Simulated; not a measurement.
# In31CHO48: results and run times by method

The system is a supercell of composition In31CHO48. A run at the HSE06 level (81 atoms, 1×1×1 shifted k mesh) took 25 s, on one NVIDIA GB200 GPU and 8 threads of an Arm Neoverse V2.

Cell: 81 atoms, edges of 10.161 Å, angles of 90°, 12.95 Å³ per atom. Single point with forces, populations and analysis of states, run with an electronic-structure code. Settings: plane waves to 420 eV with PAW; a 1×1×1 shifted k mesh; no spin polarisation; symmetry off. HSE06 took 25 s on one NVIDIA GB200 GPU and 8 threads of an Arm Neoverse V2. Result: gap 3.24 eV, largest force 0.629 eV/Å.

The forces show that the atoms are well away from equilibrium.

Starting cell: 81 atoms, edges of 10.161 Å, angles of 90°, 12.95 Å³ per atom. Its atoms' positions may differ from those above. Relaxation of the atoms, run with an electronic-structure code. Further output: populations. Settings: plane waves to 420 eV with PAW; a 1×1×1 shifted k mesh; no spin polarisation; symmetry off. PBEsol took 37 s on one NVIDIA GB200 GPU and 8 threads of an Arm Neoverse V2. Result: gap 1.75 eV.

The HSE06 run was launched with `dft run in.yaml --threads 8 --pin off --max-ram 118750MiB --runs-dir r --events-out ev --progress --plain --backend cuda --devices 0, --max-vram 170GiB`.

Each time is the wall time of a single run on a host shared with other jobs, which makes it rough. Other jobs may have used the GPU too. The times of the program are those of a development build of December 2026. Gaps lie between the cell's highest filled and lowest empty level on the k mesh. Results belong to these settings; their convergence is not shown here.
